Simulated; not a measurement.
AlH2S2Br at 10 levels of theory: results, times and hardware

AlH2S2Br (SMILES [SH][Al]([SH])[Br]) has 6 atoms, and is taken here as neutral and with spin multiplicity 1. A run at the CCSD(T)/def2-QZVPP level (359 basis functions) needed 24 s, on one NVIDIA H100 GPU and 2 threads of an AMD EPYC 7R13 (Zen 3).

Neighbour distances: Al–Br 2.24 Å, Al–S 2.17 Å, S–H 1.34 Å. Single points, run with an electronic-structure code.

Method     Basis                       Energy (hartree)  Correlation energy (hartree)  HOMO–LUMO gap (eV)  Dipole (D)  Wall time  Hardware                                            Notes
PBE-D4     def2-TZVPP (202 functions)  −3613.51040       –                             5.00                1.91        3.2 s      2 threads, AMD EPYC 7R13 (Zen 3)                    also forces
r²SCAN-D4  def2-TZVPP (202 functions)  −3614.28144       –                             5.68                2.00        7.0 s      2 threads, AMD EPYC 7R13 (Zen 3)                    also forces
B3LYP-D4   def2-TZVPP (202 functions)  −3614.46730       –                             6.53                1.95        7.5 s      2 threads, AMD EPYC 7R13 (Zen 3)                    also forces
PBE0-D4    def2-TZVPP (202 functions)  −3613.68950       –                             7.04                –           6.5 s      2 threads, AMD EPYC 7R13 (Zen 3)
ωB97M-V    def2-TZVPP (202 functions)  −3614.17025       –                             10.89               1.97        19 s       2 threads, AMD EPYC 7R13 (Zen 3)                    also forces
B2PLYP     def2-TZVPP (202 functions)  −3613.61955       –                             –                   –           8.5 s      2 threads, AMD EPYC 7R13 (Zen 3)                    24 frozen orbitals
CCSD(T)    def2-TZVPP (202 functions)  −3611.54127       −0.77071                      –                   –           15 s       1 × NVIDIA H100 + 2 threads, AMD EPYC 7R13 (Zen 3)  24 frozen orbitals
CCSD(T)    def2-QZVPP (359 functions)  −3611.95643       −1.10754                      –                   –           24 s       1 × NVIDIA H100 + 2 threads, AMD EPYC 7R13 (Zen 3)  24 frozen orbitals

At the same numerical settings on the same kind of machine, r²SCAN-D4/def2-TZVPP took about 2.2 times as long as PBE-D4/def2-TZVPP. No ratio to PBE-D4/def2-TZVPP is drawn for the other higher levels, because of different hardware or settings or possibly different loads on the hosts. A busy host probably lengthened the runs of CCSD(T)/def2-TZVPP and CCSD(T)/def2-QZVPP.

Neighbour distances at the start: Al–Br 2.25 Å, Al–S 2.19 Å, S–H 1.33 Å. Geometry optimisation, computed with an electronic-structure code. Settings: def2-TZVP (171 functions). PBE0-D4 took 34 s on one NVIDIA H100 GPU and 2 threads of an AMD EPYC 7R13 (Zen 3). Result: energy −3613.68801 hartree, dipole 2.02 D.

A busy host probably lengthened the run of PBE0-D4.

Neighbour distances: Al–Br 2.24 Å, Al–S 2.17 Å, S–H 1.34 Å. Single points, computed with an electronic-structure code. Settings: cc-pVDZ (91 functions). Hardware for each run: 1 thread of an Arm Neoverse V1.

Method  Energy (hartree)  Correlation energy (hartree)  HOMO–LUMO gap (eV)  Wall time  Notes
PBE     −3613.43318       –                             5.05                11 s
HF      −3610.70649       –                             12.78               5.4 s
MP2     −3611.15565       −0.44916                      –                   6.6 s      24 frozen orbitals

On like hardware and at like settings, MP2 took about 0.63 times as long as PBE. A ratio under one can come from fewer iterations or a quieter host.

The CCSD(T)/def2-QZVPP run was launched with:
    dft run in.yaml --threads 2 --pin off --events-out ev --progress --plain --max-ram 32768MiB --backend cuda --devices 0, --max-vram 18GiB

Each time is the wall time of a single run on a host shared with other jobs, which makes it rough. Other jobs may have used the GPU too. The program was a development build of December 2026, and later builds may differ in speed. Unless noted, its times include a search for a lower state from other starts. Results belong to these settings; their convergence is not shown here.
